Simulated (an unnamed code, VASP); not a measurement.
# ZrGa: results and run times by method

The system is a crystal of composition ZrGa. A run at the PBE0 level (2 atoms, 4×4×3 k mesh) took 6.3 min in VASP, with 1 MPI rank on an AMD EPYC 7R13 (Zen 3).

Cell: 2 atoms, space group P4/mmm, edges of 3.017, 3.017 and 3.902 Å, angles of 90°, 17.75 Å³ per atom. Single point with forces, stress and fields on a grid, computed with VASP 6.6.1. Settings: plane waves to 400 eV with PAW (Ga_d, Zr_sv); a 4×4×3 k mesh; no spin polarisation. PBE0 took 6.3 min with 1 MPI rank on an AMD EPYC 7R13 (Zen 3). Result: no gap, pressure 5.8 GPa.

The time of PBE0 includes a first step with PBE, which took 6.3 s. A busy host probably lengthened the run of PBE0.

Starting cell: 2 atoms, space group P4/mmm, edges of 3.107, 3.107 and 4.072 Å, angles of 90°, 19.66 Å³ per atom. Relaxation of cell and atoms, computed with the unnamed code. Settings: plane waves to 420 eV with PAW; an 18×18×14 k mesh; no spin polarisation; PBE. Result: relaxed volume 18.90 Å³/atom, no gap.

Each step of the PBE0 run was launched with `mpirun -np 1 vasp_std > vasp.out`.

Times are wall-clock times, each measured once on a host shared with other jobs, which makes it rough. The unnamed code was a development build of December 2026. The 4×4×3 mesh is coarse, and a denser one would cost more. Results belong to these settings; their convergence is not shown here.
